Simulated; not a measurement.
The cost of calculations on CsMgCl3

The system is a crystal of composition CsMgCl3. A relaxation of cell and atoms at the r²SCAN level (10 atoms, 6×6×4 k mesh) finished in 77 s, on 1 thread of a virtual AMD Turin (Zen 5).

Starting cell: 10 atoms, space group P6_3/mmc, edges of 7.293, 7.293 and 6.182 Å, angles of 90°, 90° and 120°, 28.47 Å³ per atom. Relaxations of cell and atoms, run with an electronic-structure code. Settings: no spin polarisation.

Method  Basis        k mesh  Relaxed volume (Å³/atom)  Gap (eV)  Wall time  Hardware
PBE     PAW, 420 eV  6×6×4   30.26                     5.09      85 s       1 thread, Arm Neoverse V2
PBEsol  PAW, 420 eV  6×6×6   27.66                     5.21      31 s       4 threads, Arm Neoverse V1
r²SCAN  PAW, 500 eV  6×6×4   28.54                     6.09      77 s       1 thread, virtual AMD Turin (Zen 5)

No ratio to PBE is drawn for r²SCAN, since the runs differ in hardware and settings.

The r²SCAN run was launched with:
    dft run input.yaml --threads 1 --pin off --max-ram 3072MiB --backend cpu --events-out ev --progress --plain --runs-dir out

Times are wall-clock times, each measured once on a host shared with other jobs, which makes it rough. The times of the program are those of a development build of December 2026. Gaps are read on the k mesh, which can miss the band edges. Results belong to these settings; their convergence is not shown here.
